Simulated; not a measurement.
# Timings for CH5SiTe: SVWN5, RPA@HF and more

CH5SiTe has 8 atoms, and is taken here with a charge of +1 and with spin multiplicity 1. A run at the RPA@HF/def2-SVP level (83 basis functions) took 0.50 s, on 4 threads of an Intel Xeon 6975P-C (Granite Rapids). Every run below took under ten seconds.

Neighbour distances: Si–Te 2.49 Å, Si–C 1.87 Å, Si–H 1.49 Å, C–H 1.09 Å. Single points, run with an electronic-structure code. Settings: core potential. Each run used 4 threads of an Intel Xeon 6975P-C (Granite Rapids).

| Method | Basis | Energy (hartree) | Correlation energy (hartree) | Wall time | Notes |
| --- | --- | --- | --- | --- | --- |
| SVWN5 | def2-SVP (83 functions) | −596.20955 | – | 0.80 s |  |
| MP2 | def2-mTZVP (92 functions) | −596.83842 | −0.43162 | 1.1 s | no frozen orbitals; density fitting |
| RPA@HF | def2-SVP (83 functions) | −596.67086 | −0.39898 | 0.50 s | 15 frozen orbitals; unrestricted; no search from other starts |

No ratio to SVWN5/def2-SVP is drawn for MP2/def2-mTZVP or RPA@HF/def2-SVP, since the runs differ in settings.

The RPA@HF/def2-SVP run was launched with `dft run in.yaml --threads 4 --pin off --events-out ev --progress --plain --max-ram 10444MiB`.

Each time is the wall time of a single run on a shared host, where other jobs can slow it. The times of the program are those of a development build of December 2026. Unless noted, its times include a search for a lower state from other starts. The results hold for the settings shown, and need not be converged.
